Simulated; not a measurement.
# Timings for C4H6BNO: r²SCAN, CCSD(T) and more

C4H6BNO (SMILES Bc1ocnc1C) has 13 atoms, and is taken here as neutral and with spin multiplicity 1. A run at the CCSD(T)/def2-SVP level (128 basis functions) finished in 35 s, on 2 threads of an Arm Neoverse V2. Every run below took under a minute.

Neighbour distances include: C–O 1.33 to 1.40 Å, C–N 1.30 to 1.38 Å, C–C 1.39 to 1.49 Å, B–C 1.51 Å. Single points, computed with an electronic-structure code. Hardware for each run: 2 threads of an Arm Neoverse V2.

| Method | Basis | Energy (hartree) | Correlation energy (hartree) | Wall time | Notes |
| --- | --- | --- | --- | --- | --- |
| MP2 | def2-TZVPP (301 functions) | −310.22451 | −1.16632 | 13 s | 7 frozen orbitals |
| CCSD(T) | def2-SVP (128 functions) | −309.74055 | −1.03409 | 35 s | 7 frozen orbitals |

No cost ratio is given, since the runs differ in settings.

Another geometry was used too. Neighbour distances include: C–O 1.32 to 1.38 Å, C–N 1.30 to 1.36 Å, C–C 1.39 to 1.48 Å, B–C 1.52 Å. Single point, run with an electronic-structure code. Settings: def2-SVP (128 functions); no search from other starts. r²SCAN-D4 took 3.0 s on 2 threads of an Arm Neoverse V2. Result: energy −310.43082 hartree, HOMO–LUMO gap 3.90 eV.

The CCSD(T)/def2-SVP run was launched with `dft run input.yaml --threads 2 --pin off --max-ram 5220MiB --events-out events.jsonl --progress --plain --runs-dir runs`.

Each time is the wall time of a single run on a shared host, where other jobs can slow it. The program was a development build of December 2026, and later builds may differ in speed. Unless noted, its times include a search for a lower state from other starts. Results belong to these settings; their convergence is not shown here.
